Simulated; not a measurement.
# B2NH3 at 2 levels of theory: results, times and hardware

B2NH3 (SMILES B=NB) has 6 atoms, and is taken here as neutral and with spin multiplicity 3, which need not be its ground state. A run at the PBE0/def2-TZVPD level (138 basis functions) took 4.8 s, on 1 thread of an Intel Xeon 6975P-C (Granite Rapids). Every run below took under ten seconds.

Neighbour distances: B–N 1.26 to 1.40 Å, B–H 1.18 to 1.21 Å. Single point, run with an electronic-structure code. Settings: def2-TZVPD (138 functions); unrestricted. PBE0 took 4.8 s on 1 thread of an Intel Xeon 6975P-C (Granite Rapids). Result: energy −106.02001 hartree.

Another geometry was used too. Neighbour distances: B–N 1.25 to 1.38 Å, B–H 1.14 to 1.17 Å. Single point, computed with an electronic-structure code. Settings: def2-SVP (57 functions); unrestricted; no search from other starts. r²SCAN-D4 took 2.7 s on 1 thread of an AMD EPYC (Zen 3). Result: energy −105.98094 hartree.

The PBE0/def2-TZVPD run was launched with `dft run input.yaml --threads 1 --pin off --max-ram 2610MiB --events-out events.jsonl --progress --plain --runs-dir runs`.

Times are wall-clock times, each measured once on a host shared with other jobs, which makes it rough. The program was a development build of December 2026, and later builds may differ in speed. Unless noted, its times include a search for a lower state from other starts. The results hold for the settings shown, and need not be converged.
